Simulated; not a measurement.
# What HF and r²SCAN cost for CH4FSi2

CH4FSi2 (SMILES C[Si](F)=[SiH+]) has 8 atoms, and is taken here with a charge of +1 and with spin multiplicity 1. A run at the r²SCAN-D4/def2-SVP level (84 basis functions) finished in 1.4 s, on 2 threads of an Arm Neoverse V1. Every run below took under ten seconds.

Neighbour distances include: Si–Si 2.31 Å, Si–F 1.61 Å, Si–C 1.89 Å, Si–H 1.50 Å. Single points, run with an electronic-structure code. Hardware for each run: 2 threads of an Arm Neoverse V1.
- r²SCAN-D4 (def2-SVP, 84 functions; no search from other starts): 1.4 s; energy −718.61418 hartree
- HF (STO-3G, 32 functions): 0.12 s; energy −708.76415 hartree

No ratio is drawn from the two times, since the runs differ in settings.

The r²SCAN-D4/def2-SVP run was launched with `dft run input.yaml --threads 2 --pin off --max-ram 4350MiB --events-out events.jsonl --progress --plain --runs-dir runs`.

Each time is the wall time of a single run on a host shared with other jobs, which makes it rough. The program was a development build of December 2026, and later builds may differ in speed. Unless noted, its times include a search for a lower state from other starts. The results hold for the settings shown, and need not be converged.
